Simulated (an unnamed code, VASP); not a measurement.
# NaF: results and run times by method

The system is a periodic cell of composition NaF. A run at the HSE06 level (64 atoms, 1×1×1 k mesh) finished in 3.2 min in the unnamed code, on 7 threads of an Arm Neoverse V2.

Cell: 64 atoms, space group P1, edges of 9.260 Å, angles of 90°, 12.41 Å³ per atom. Single points with forces, populations and analysis of states, computed with the unnamed code. Settings: plane waves to 420 eV with PAW; a 1×1×1 k mesh; no spin polarisation. Hardware for each run: 7 threads of an Arm Neoverse V2.
- PBE: 12 s; gap 5.47 eV, largest force 2.293 eV/Å
- HSE06: 3.2 min; gap 7.58 eV, largest force 2.250 eV/Å

No cost ratio is given, because of possibly different loads on the hosts. The gap is 2.11 eV wider with HSE06 than with PBE. The forces show that the atoms are well away from equilibrium.

The cell is the same as above. Single point with forces, stress and fields on a grid, computed with VASP 6.6.1. Settings: plane waves to 520 eV with PAW (F, Na_pv); a 1×1×1 k mesh; no spin polarisation; HSE06 (PRECFOCK = Fast) on one NVIDIA H100 GPU and 4 MPI ranks on an AMD EPYC 7R13 (Zen 3). Result: gap 7.56 eV, pressure 2.9 GPa, largest force 2.322 eV/Å.

The forces show that the atoms are well away from equilibrium.

Each step of the HSE06 (VASP) run was launched with `mpirun -np 4 vasp_gam > vasp.out`.

Times are wall-clock times, each measured once on a host shared with other jobs, which makes it rough. The times of the unnamed code are those of a development build of December 2026. Gaps are read on the k mesh, which can miss the band edges. Results belong to these settings; their convergence is not shown here.
